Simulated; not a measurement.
# What LDA and RPA@PBE cost for Zr7

Zr7 has 7 atoms, and is taken here with a charge of +1 and with spin multiplicity 2. A run at the RPA@PBE/def2-TZVP level (280 basis functions) took 60 s, on 4 threads of an Arm Neoverse V1, building on an earlier run. Every run below took under five minutes.

Neighbour distances: Zr–Zr 2.74 to 4.28 Å. Single points, run with an electronic-structure code. Settings: def2-TZVP (280 functions); unrestricted; no search from other starts; core potential; started from an earlier run. Each run used 4 threads of an Arm Neoverse V1.

| Method | Energy (hartree) | Correlation energy (hartree) | Wall time | Notes |
| --- | --- | --- | --- | --- |
| LDA | −328.33794 | – | 36 s |  |
| revPBE-D4 | −329.31796 | – | 80 s |  |
| r²SCAN-D4 | −329.11194 | – | 3.4 min |  |
| PBE0-D4 | −328.86264 | – | 3.9 min |  |
| MP2 | −327.23428 | −2.12965 | 2.4 min | no frozen orbitals |
| RPA@PBE | −328.19794 | −3.41145 | 60 s | no frozen orbitals |

No ratio to LDA is drawn for the higher levels, because of a start from an earlier run. ⟨S²⟩ of the unrestricted determinant reaches 8.16, against 0.75 for a pure spin state.

The RPA@PBE run was launched with `dft run in.yaml --threads 4 --pin off --events-out ev --progress --plain --max-ram 4787MiB`.

Each time is the wall time of a single run on a shared host, where other jobs can slow it. The program was a development build of December 2026, and later builds may differ in speed. The results hold for the settings shown, and need not be converged.
